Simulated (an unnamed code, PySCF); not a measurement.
The cost of calculations on C2H5BCl2

C2H5BCl2 (SMILES ClBCCCl) has 10 atoms, and is taken here as neutral and with spin multiplicity 1.

Neighbour distances include: C–Cl 1.79 Å, B–Cl 1.68 Å, C–C 1.52 Å, B–C 1.59 Å. Single points, computed with the unnamed code. Each one ran with 2 threads of an Arm Neoverse V2.

Method     Basis                     Energy (hartree)  HOMO–LUMO gap (eV)  Wall time  Notes
r²SCAN-D4  def2-SVP (103 functions)  −1024.01582       5.18                1.6 s      no search from other starts
HF         STO-3G (38 functions)     −1011.29914       –                   0.12 s

No ratio is drawn from the two times, since the runs differ in settings.

Another geometry was used too. Neighbour distances include: C–Cl 1.79 Å, B–Cl 1.69 Å, C–C 1.52 Å, B–C 1.58 Å. Single point, run with PySCF 2.14.0. Settings: 6-31G* (88 functions), M06-2X. Result: energy −1024.37636 hartree, HOMO–LUMO gap 9.11 eV, dipole 1.59 D.

The M06-2X/6-31G* run was launched with:
    OMP_NUM_THREADS=1 python input.py

Times are wall-clock times, each measured once on a host shared with other jobs, which makes it rough. The unnamed code was a development build of December 2026, and later builds may differ in speed. Unless noted, its times include a search for a lower state from other starts. The results hold for the settings shown, and need not be converged.
